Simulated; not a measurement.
Timings for C5H8BF: r²SCAN, CCSD(T) and more

C5H8BF (SMILES C=CC=C(C)BF) has 15 atoms, and is taken here as neutral and with spin multiplicity 1. A run at the CCSD(T)/def2-SVP level (138 basis functions) finished in 28 s, on 4 threads of an Arm Neoverse V1. Every run below took under a minute.

Neighbour distances include: B–F 1.33 Å, C–C 1.35 to 1.51 Å, B–C 1.55 Å, C–H 1.09 to 1.10 Å. Single points, run with an electronic-structure code. Each one ran with 4 threads of an Arm Neoverse V1.

Method   Basis                       Energy (hartree)  Correlation energy (hartree)  Wall time  Notes
MP2      def2-TZVPP (329 functions)  −319.43050        −1.16009                      11 s       7 frozen orbitals
CCSD(T)  def2-SVP (138 functions)    −318.94000        −1.03321                      28 s       7 frozen orbitals

No ratio is drawn from the two times, since the runs differ in settings.

Another geometry was used too. Neighbour distances include: B–F 1.32 Å, C–C 1.33 to 1.51 Å, B–C 1.55 Å, C–H 1.08 to 1.09 Å. Single point, run with an electronic-structure code. Settings: def2-SVP (138 functions); no search from other starts. r²SCAN-D4 took 1.8 s on 4 threads of an Arm Neoverse V1. Result: energy −319.63604 hartree.

The CCSD(T)/def2-SVP run was launched with:
    dft run input.yaml --threads 4 --pin off --max-ram 7830MiB --events-out events.jsonl --progress --plain --runs-dir runs

Each time is the wall time of a single run on a host shared with other jobs, which makes it rough. The times of the program are those of a development build of December 2026. Unless noted, its times include a search for a lower state from other starts. The results hold for the settings shown, and need not be converged.
